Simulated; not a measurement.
# The cost of calculations on MgBr2

The system is a crystal of composition MgBr2. A run at the r²SCAN level (6 atoms, 6×6×6 k mesh) finished in 8.5 s, on 2 threads of an Arm Neoverse V2. Every run below took under five minutes.

Cell: 6 atoms, space group I4_1/amd, edges of 6.841 Å, angles of 133.3°, 133.3° and 68.2°, 27.76 Å³ per atom. Single points with forces and stress, computed with an electronic-structure code. Settings: a 6×6×6 k mesh; no spin polarisation. Each run used 2 threads of an Arm Neoverse V2.

| Method | Basis | Gap (eV) | Pressure (GPa) | Largest force (eV/Å) | Wall time | Notes |
| --- | --- | --- | --- | --- | --- | --- |
| PBE | PAW, 420 eV | 3.63 | 1.0 | 0.010 | 4.3 s | also bands on a path |
| r²SCAN | PAW, 500 eV | 4.47 | 0.0 | 0.000 | 8.5 s |  |

No cost ratio is given, since the runs differ in settings.

Starting cell: 6 atoms, space group I4_1/amd, edges of 6.805 Å, angles of 133.3°, 133.3° and 68.1°, 27.29 Å³ per atom. Relaxation of cell and atoms, run with an electronic-structure code. Settings: plane waves to 500 eV with PAW; a 6×6×6 k mesh; no spin polarisation. r²SCAN+rVV10 took 80 s on 2 threads of an Arm Neoverse V1. Result: relaxed volume 26.88 Å³/atom, gap 4.50 eV.

The r²SCAN run was launched with `dft run input.yaml --threads 2 --pin off --max-ram 3686MiB --backend cpu --events-out ev --progress --plain --runs-dir out`.

Each time is the wall time of a single run on a shared host, where other jobs can slow it. The times of the program are those of a development build of December 2026. Gaps are read on the k mesh, which can miss the band edges. Results belong to these settings; their convergence is not shown here.
